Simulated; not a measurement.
# Timings for P3: PBE, CCSD(T) and more

P3 has 3 atoms, and is taken here with a charge of +1 and with spin multiplicity 5, which need not be its ground state. A run at the CCSD(T)/def2-TZVPP level (126 basis functions) finished in 7.0 s, on 4 threads of an Arm Neoverse V1, building on an earlier run.

Neighbour distances: P–P 2.18 Å. Single points, run with an electronic-structure code. Settings: unrestricted; no search from other starts. Each run used 4 threads of an Arm Neoverse V1.

| Method | Basis | Energy (hartree) | Correlation energy (hartree) | Wall time | Notes |
| --- | --- | --- | --- | --- | --- |
| LDA | def2-TZVP (111 functions) | −1019.85372 | – | 0.50 s | started from an earlier run |
| PBE-D4 | def2-TZVP (111 functions) | −1023.16978 | – | 1.2 s | started from an earlier run |
| r²SCAN-D4 | def2-TZVP (111 functions) | −1023.54889 | – | 6.0 s | started from an earlier run |
| HF | STO-3G (27 functions) | −1010.45925 | – | 0.15 s |  |
| BHLYP-D4 | def2-TZVP (111 functions) | −1023.62064 | – | 7.5 s | started from an earlier run |
| LC-ωPBE | def2-TZVP (111 functions) | −1023.28107 | – | 6.5 s | started from an earlier run |
| r²SCAN0-D4 | def2-TZVP (111 functions) | −1023.53073 | – | 45 s | started from an earlier run |
| MP2 | def2-TZVP (111 functions) | −1022.16093 | −0.31123 | 2.7 s | 15 frozen orbitals; started from an earlier run |
| RPA@PBE | def2-TZVP (111 functions) | −1022.41863 | −0.63185 | 1.4 s | 15 frozen orbitals; started from an earlier run |
| CCSD(T) | def2-TZVPP (126 functions) | −1022.23465 | −0.38463 | 7.0 s | 15 frozen orbitals; started from an earlier run |

No ratio to PBE-D4/def2-TZVP is drawn for the higher levels, because of different settings or a start from an earlier run.

The CCSD(T)/def2-TZVPP run was launched with `dft run in.yaml --threads 4 --pin off --events-out ev --progress --plain --max-ram 3916MiB`.

Times are wall-clock times, each measured once on a shared host, where other jobs can slow it. The program was a development build of December 2026, and later builds may differ in speed. Results belong to these settings; their convergence is not shown here.
